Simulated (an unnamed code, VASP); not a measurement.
# The cost of calculations on WBr4F2

The system is a periodic cell of composition WBr4F2. A run at the r²SCAN level (7 atoms, 6×6×6 k mesh) took 3.3 min in the unnamed code, on 1 thread of an Intel Xeon at 2.5 GHz (Skylake/Cascade Lake).

Starting cell: 7 atoms, space group P1, edges of 6.721, 6.899 and 6.855 Å, angles of 97.2°, 116.1° and 115.8°, 33.77 Å³ per atom. Relaxation of cell and atoms, run with VASP 6.6.1. Settings: plane waves to 600 eV with PAW (Br, F, W_sv); a 4×2×2 k mesh; no spin polarisation; PBE. Result: relaxed volume 34.03 Å³/atom, gap 1.01 eV.

Another cell: 7 atoms, space group P-1, edges of 6.763, 7.273 and 6.881 Å, angles of 58.7°, 64.6° and 58.3°, 34.33 Å³ per atom. Single point with forces and stress, run with the unnamed code. Settings: plane waves to 500 eV with PAW; a 6×6×6 k mesh; no spin polarisation. r²SCAN took 3.3 min on 1 thread of an Intel Xeon at 2.5 GHz (Skylake/Cascade Lake). Result: gap 1.15 eV, pressure −1.3 GPa, largest force 0.551 eV/Å.

The forces show that the atoms are well away from equilibrium.

The r²SCAN run was launched with `dft run input.yaml --threads 1 --pin off --max-ram 2560MiB --backend cpu --events-out ev --progress --plain --runs-dir out`.

Times are wall-clock times, each measured once on a shared host, where other jobs can slow it. The unnamed code was a development build of December 2026, and later builds may differ in speed. Gaps are read on the k mesh, which can miss the band edges. The results hold for the settings shown, and need not be converged.
